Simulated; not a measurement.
C4H16Si6: results and run times by method

C4H16Si6 has 26 atoms, and is taken here as neutral and with spin multiplicity 3, which need not be its ground state. A run at the PBE0-D4/def2-SVP level (244 basis functions) needed 1.9 min, on 4 threads of an Arm Neoverse V1.

Neighbour distances: Si–C 1.90 Å, Si–H 1.51 Å, C–H 1.11 Å. Single points, run with an electronic-structure code. Settings: def2-SVP (244 functions); unrestricted; no search from other starts. Each one ran with 4 threads of an Arm Neoverse V1.

Method   Energy (hartree)  Wall time  Notes
PBE-D4   −1897.12355       92 s       started from an earlier run
PBE0-D4  −1897.31335       1.9 min

No cost ratio is given, since the runs differ in settings.

The PBE0-D4 run was launched with:
    dft run in.yaml --threads 4 --pin off --events-out ev --progress --plain --max-ram 6963MiB

Each time is the wall time of a single run on a shared host, where other jobs can slow it. The program was a development build of December 2026, and later builds may differ in speed. Results belong to these settings; their convergence is not shown here.
